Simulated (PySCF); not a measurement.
# How long does PBE0 take for C4H10OS2Si?

C4H10OS2Si (SMILES COC[SiH]1SCCS1) has 18 atoms, and is taken here as neutral and with spin multiplicity 1. An NMR calculation at the PBE0/pcSseg-1 level (207 basis functions) finished in 66 s in PySCF, on 1 thread of an Arm Neoverse N1.

Neighbour distances include: Si–S 2.15 to 2.16 Å, C–S 1.83 Å, Si–C 1.90 Å, C–O 1.41 Å. NMR calculation with field gradients, run with PySCF 2.14.0 (with in-house routines). Settings: pcSseg-1 (207 functions); density fitting. PBE0 took 66 s on 1 thread of an Arm Neoverse N1. Result: mean C shielding 132.6 ppm, mean H shielding 28.28 ppm, HOMO–LUMO gap 6.64 eV.

Another geometry was used too. Neighbour distances include: Si–S 2.15 Å, C–S 1.83 Å, Si–C 1.89 Å, C–O 1.39 to 1.40 Å. TDDFT calculation with polarisability, run with PySCF 2.14.0 (with in-house routines). Settings: def2-SVPD (261 functions); density fitting; continuum solvent, chloroform. CAM-B3LYP (6 singlets) took 76 s on 1 thread of an Intel Xeon Platinum 8488C (Sapphire Rapids). Result: lowest singlet excitation 5.48 eV, HOMO–LUMO gap 9.00 eV.

Times are wall-clock times, each measured once on a host shared with other jobs, which makes it rough. The results hold for the settings shown, and need not be converged.
